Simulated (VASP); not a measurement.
# What PBE and r²SCAN cost for KMgF3

The system is a periodic cell of composition KMgF3. A run at the r²SCAN level (5 atoms, 3×3×3 k mesh) took 55 s in VASP, with 1 MPI rank on an AMD EPYC (Zen 5). Every run below took under a minute.

Cell: 5 atoms, edges of 3.990 Å, angles of 90°, 12.70 Å³ per atom. Single points with forces and stress, computed with VASP 6.6.1. Settings: a 3×3×3 k mesh; no spin polarisation.
- PBE (plane waves to 600 eV with PAW (F, K_sv, Mg)): 5.5 s with 1 MPI rank on an Intel Xeon 6975P-C (Granite Rapids); gap 7.44 eV, pressure 3.0 GPa, largest force 0.228 eV/Å
- r²SCAN (plane waves to 660 eV with PAW (F, K_sv, Mg); also fields on a grid): 55 s with 1 MPI rank on an AMD EPYC (Zen 5); gap 8.39 eV, pressure −1.3 GPa, largest force 0.221 eV/Å

No ratio is drawn from the two times, since the runs differ in hardware and settings. The time of r²SCAN includes a first step with PBE, which took 9.9 s. A busy host probably lengthened the run of PBE.

Each step of the r²SCAN run was launched with `mpirun -np 1 vasp_std > vasp.out`.

Each time is the wall time of a single run on a host shared with other jobs, which makes it rough. Gaps are read on the k mesh, which can miss the band edges. The results hold for the settings shown, and need not be converged.
